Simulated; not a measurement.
# What BLYP and CCSD(T) cost for C2H8OSSi

C2H8OSSi (SMILES [SiH3]COCS) has 13 atoms, and is taken here as neutral and with spin multiplicity 1. A run at the CCSD(T)/def2-TZVPP level (289 basis functions) needed 3.9 min, on 4 threads of an Arm Neoverse V2.

Neighbour distances include: C–S 1.82 Å, Si–C 1.89 Å, C–O 1.39 to 1.41 Å, S–H 1.34 Å. Single points, run with an electronic-structure code. Each run used 4 threads of an Arm Neoverse V2.

| Method | Basis | Energy (hartree) | Correlation energy (hartree) | HOMO–LUMO gap (eV) | Dipole (D) | Wall time | Notes |
| --- | --- | --- | --- | --- | --- | --- | --- |
| BLYP-D4 | def2-TZVPP (289 functions) | −843.94341 | – | 5.33 | – | 2.4 s |  |
| revPBE-D4 | def2-TZVPP (289 functions) | −843.83783 | – | 5.45 | – | 2.4 s |  |
| B97M-V | def2-TZVPP (289 functions) | −843.79148 | – | 5.99 | – | 11 s |  |
| r²SCAN-D4 | def2-TZVPP (289 functions) | −843.84988 | – | 6.08 | 0.65 | 6.0 s | also forces |
| BHLYP-D4 | def2-TZVPP (289 functions) | −843.90999 | – | 9.54 | – | 3.6 s |  |
| HSE06-D4 | def2-TZVPP (289 functions) | −843.53379 | – | 6.83 | – | 4.2 s |  |
| PBE0-D4 | def2-TZVPP (289 functions) | −843.55697 | – | 7.61 | – | 3.7 s |  |
| PBE-QIDH | def2-TZVPP (289 functions) | −843.35657 | – | – | – | 7.0 s | 13 frozen orbitals |
| MP2 | def2-QZVPP (551 functions) | −842.76111 | −0.95629 | – | – | 30 s | 13 frozen orbitals |
| RPA@PBE | def2-TZVPP (289 functions) | −843.22417 | −1.51386 | – | – | 6.0 s | 13 frozen orbitals |
| CCSD(T) | def2-TZVPP (289 functions) | −842.76605 | −0.98897 | – | – | 3.9 min | 13 frozen orbitals |

At the same numerical settings on the same kind of machine, PBE-QIDH/def2-TZVPP took about 2.9 times as long as BLYP-D4/def2-TZVPP, RPA@PBE/def2-TZVPP about 2.5 times and CCSD(T)/def2-TZVPP about 96 times. No ratio to BLYP-D4/def2-TZVPP is drawn for r²SCAN-D4/def2-TZVPP or MP2/def2-QZVPP, since the runs differ in settings.

The CCSD(T)/def2-TZVPP run was launched with `dft run in.yaml --threads 4 --pin off --events-out ev --progress --plain --max-ram 10444MiB`.

Times are wall-clock times, each measured once on a host shared with other jobs, which makes it rough. The program was a development build of December 2026, and later builds may differ in speed. Unless noted, its times include a search for a lower state from other starts. Results belong to these settings; their convergence is not shown here.
